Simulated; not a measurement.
# CaTiO3 at 2 levels of theory: results, times and hardware

The system is a crystal of composition CaTiO3. A run at the HSE06 level (10 atoms, 4×4×4 k mesh) needed 17 s, on 8 threads of an Intel Xeon 6975P-C (Granite Rapids). Every run below took under a minute.

Cell: 10 atoms, space group Imma, edges of 5.381 Å, angles of 119.7°, 90.6° and 119.6°, 11.07 Å³ per atom. Single points with forces and stress, computed with an electronic-structure code. Settings: plane waves to 420 eV with PAW (an earlier set); a 4×4×4 k mesh; no spin polarisation.
- PBEsol: 4.6 s on 4 threads of an Intel Xeon at 2.6 GHz (Ice Lake); gap 2.25 eV, pressure 0.0 GPa, largest force 0.001 eV/Å
- HSE06: 17 s on 8 threads of an Intel Xeon 6975P-C (Granite Rapids); gap 3.79 eV, pressure 0.6 GPa, largest force 0.112 eV/Å

No ratio is drawn from the two times, since the runs differ in hardware and settings. From PBEsol to HSE06 the gap goes from 2.25 to 3.79 eV.

The HSE06 run was launched with `dft run input.yaml --threads 8 --pin off --max-ram 22528MiB --backend cpu --events-out ev --progress --plain --runs-dir out`.

Each time is the wall time of a single run on a host shared with other jobs, which makes it rough. The times of the program are those of a development build of December 2026. Gaps are read on the k mesh, which can miss the band edges. Results belong to these settings; their convergence is not shown here.
